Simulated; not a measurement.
# How long does RPA@PBE take for ZnBSiNH6O?

ZnBSiNH6O has 11 atoms, and is taken here with a charge of +1 and with spin multiplicity 2. A run at the RPA@PBE/STO-3G level (48 basis functions) needed 11 s, on 4 threads of an Arm Neoverse V1. Every run below took under a minute.

Neighbour distances include: Zn–O 1.93 Å, Zn–N 2.18 Å, Zn–B 2.46 Å, B–Si 2.03 Å. Single points, run with an electronic-structure code. Settings: unrestricted. Each run used 4 threads of an Arm Neoverse V1.

| Method | Basis | Energy (hartree) | Correlation energy (hartree) | Wall time | Notes |
| --- | --- | --- | --- | --- | --- |
| RPBE-D3(BJ)-ATM | def2-TZVPD (262 functions) | −2227.11060 | – | 34 s | also forces |
| RPA@PBE | STO-3G (48 functions) | −2198.95585 | −0.62216 | 11 s | no frozen orbitals |

No ratio is drawn from the two times, since the runs differ in settings.

The RPA@PBE/STO-3G run was launched with `dft run in.yaml --threads 4 --pin off --events-out ev --progress --plain --max-ram 10444MiB`.

Each time is the wall time of a single run on a shared host, where other jobs can slow it. The program was a development build of December 2026, and later builds may differ in speed. Unless noted, its times include a search for a lower state from other starts. Results belong to these settings; their convergence is not shown here.
